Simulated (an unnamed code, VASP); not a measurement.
# RhSe at 3 levels of theory: results, times and hardware

The system is a crystal of composition RhSe. A run at the HSE06 level (2 atoms, 3×3×3 k mesh) needed 67 s in VASP, with 1 MPI rank on an Intel Xeon.

Cell: 2 atoms, space group F-43m, edges of 4.014 Å, angles of 60°, 22.87 Å³ per atom. Single points, run with VASP 6.6.1. Settings: no spin polarisation.

| Method | Basis | k mesh | Gap (eV) | Pressure (GPa) | Wall time | Hardware |
| --- | --- | --- | --- | --- | --- | --- |
| PBE | PAW (Rh_pv, Se), 500 eV | 10×10×10 | none | −5.3 | 25 s | 1 MPI rank, AMD EPYC 7R13 (Zen 3) |
| HSE06 | PAW (Rh_pv, Se), 400 eV | 3×3×3 | none | −8.0 | 67 s | 1 MPI rank, Intel Xeon |

No ratio is drawn from the two times, since the runs differ in hardware and settings. The time of HSE06 includes a first step with PBE, which took 3.9 s.

Another cell: 2 atoms, space group F-43m, edges of 3.929 Å, angles of 60°, 21.45 Å³ per atom. Single points with forces and stress, run with the unnamed code. Settings: no spin polarisation. Hardware for each run: 2 threads of an Arm Neoverse V2.

| Method | Basis | k mesh | Gap (eV) | Pressure (GPa) |
| --- | --- | --- | --- | --- |
| PBE | PAW, 420 eV | 6×6×6 | none | 0.2 |
| r²SCAN | PAW, 500 eV | 10×10×10 | none | −2.5 |

Each step of the HSE06 run was launched with `mpirun -np 1 vasp_std > vasp.out`.

Times are wall-clock times, each measured once on a host shared with other jobs, which makes it rough. The 3×3×3 mesh is coarse, and a denser one would cost more. Results belong to these settings; their convergence is not shown here.
